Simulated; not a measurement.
# LaSc3B4O12: results and run times by method

The system is a periodic cell of composition LaSc3B4O12. A run at the r²SCAN level (40 atoms, 4×4×2 k mesh) needed 2.2 min, on 1 thread of an Intel Xeon 6975P-C (Granite Rapids).

Starting cell: 40 atoms, space group C2/c, edges of 6.256, 6.256 and 12.046 Å, angles of 99.5°, 99.5° and 103.7°, 11.04 Å³ per atom. Relaxation of the atoms, computed with an electronic-structure code. Further output: populations and field gradients. Settings: plane waves to 420 eV with PAW; a 4×4×2 k mesh; no spin polarisation. PBE took 4.1 min on 1 thread of an Intel Xeon 6975P-C (Granite Rapids). Result: gap 4.46 eV.

Cell: 40 atoms, space group C2/c, edges of 6.256, 6.256 and 12.046 Å, angles of 99.5°, 99.5° and 103.7°, 11.04 Å³ per atom. Single point with forces, stress, populations and field gradients, run with an electronic-structure code. Settings: plane waves to 500 eV with PAW; a 4×4×2 k mesh; no spin polarisation. r²SCAN took 2.2 min on 1 thread of an Intel Xeon 6975P-C (Granite Rapids). Result: gap 5.07 eV, pressure 0.9 GPa, largest force 0.294 eV/Å.

The r²SCAN run was launched with `dft run input.yaml --threads 1 --pin off --max-ram 3072MiB --backend cpu --events-out ev --progress --plain --runs-dir out`.

Times are wall-clock times, each measured once on a host shared with other jobs, which makes it rough. The times of the program are those of a development build of December 2026. Gaps are read on the k mesh, which can miss the band edges. Results belong to these settings; their convergence is not shown here.
